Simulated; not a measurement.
# What PBE and HSE06 cost for Ta2O5

The system is a crystal of composition Ta2O5. A run at the HSE06 level (7 atoms, 4×4×4 k mesh) needed 2.0 min, on 4 threads of an AMD EPYC 7R43 (Zen 3). Every run below took under five minutes.

Cell: 7 atoms, space group I4/mmm, edges of 6.048 Å, angles of 128.6°, 128.6° and 75.7°, 18.79 Å³ per atom. Single points with forces, stress and bands on a path, computed with an electronic-structure code. Settings: no spin polarisation. Hardware for each run: 4 threads of an AMD EPYC 7R43 (Zen 3).

| Method | Basis | k mesh | Gap (eV) | Pressure (GPa) | Largest force (eV/Å) | Wall time |
| --- | --- | --- | --- | --- | --- | --- |
| PBE | PAW, 420 eV | 8×8×8 | 1.75 | 3.4 | 0.048 | 6.8 s |
| r²SCAN | PAW, 500 eV | 8×8×8 | 2.15 | 0.0 | 0.005 | 12 s |
| HSE06 | PAW, 420 eV | 4×4×4 | 3.14 | −0.8 | 0.077 | 2.0 min |
| PBE0 | PAW, 420 eV | 4×4×4 | 3.89 | −0.8 | 0.084 | 1.7 min |

No ratio to PBE is drawn for r²SCAN, HSE06 or PBE0, since the runs differ in settings.

Starting cell: 7 atoms, space group I4/mmm, edges of 6.086 Å, angles of 128.3°, 128.3° and 76.1°, 19.26 Å³ per atom. Relaxations of cell and atoms, run with an electronic-structure code. Settings: a 7×7×7 k mesh; no spin polarisation. Each run used 4 threads of an Arm Neoverse V2.

| Method | Basis | Relaxed volume (Å³/atom) | Gap (eV) | Wall time | Notes |
| --- | --- | --- | --- | --- | --- |
| PBE | PAW, 420 eV | 19.19 | 1.71 | 14 s |  |
| r²SCAN | PAW, 500 eV | 18.78 | 2.15 | 29 s | also fields on a grid |

No cost ratio is given, since the runs differ in settings.

The HSE06 run was launched with `dft run input.yaml --threads 4 --pin off --max-ram 6451MiB --backend cpu --events-out ev --progress --plain --runs-dir out`.

Times are wall-clock times, each measured once on a host shared with other jobs, which makes it rough. The program was a development build of December 2026, and later builds may differ in speed. Gaps are read on the k mesh, which can miss the band edges. The results hold for the settings shown, and need not be converged.
